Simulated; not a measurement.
How long does r²SCAN take for C3H11BKN?

C3H11BKN has 17 atoms, and is taken here as neutral and with spin multiplicity 1. A run at the r²SCAN-D4/def2-SVP level (149 basis functions) finished in 3.6 s, on 2 threads of an Intel Xeon Platinum 8488C (Sapphire Rapids). Every run below took under ten seconds.

Neighbour distances include: K–C 2.92 Å, K–B 2.69 Å, C–C 1.51 Å, B–C 1.47 Å. No bond of normal length joins C3H8BK and NH3, which come within 2.41 Å. Single points, run with an electronic-structure code. Hardware for each run: 2 threads of an Intel Xeon Platinum 8488C (Sapphire Rapids).

Method     Basis                     Energy (hartree)  Wall time  Notes
r²SCAN-D4  def2-SVP (149 functions)  −800.05776        3.6 s      no search from other starts
HF         STO-3G (49 functions)     −789.76974        0.40 s

No cost ratio is given, since the runs differ in settings.

The r²SCAN-D4/def2-SVP run was launched with:
    dft run input.yaml --threads 2 --pin off --max-ram 4350MiB --events-out events.jsonl --progress --plain --runs-dir runs

Times are wall-clock times, each measured once on a shared host, where other jobs can slow it. The program was a development build of December 2026, and later builds may differ in speed. Unless noted, its times include a search for a lower state from other starts. The results hold for the settings shown, and need not be converged.
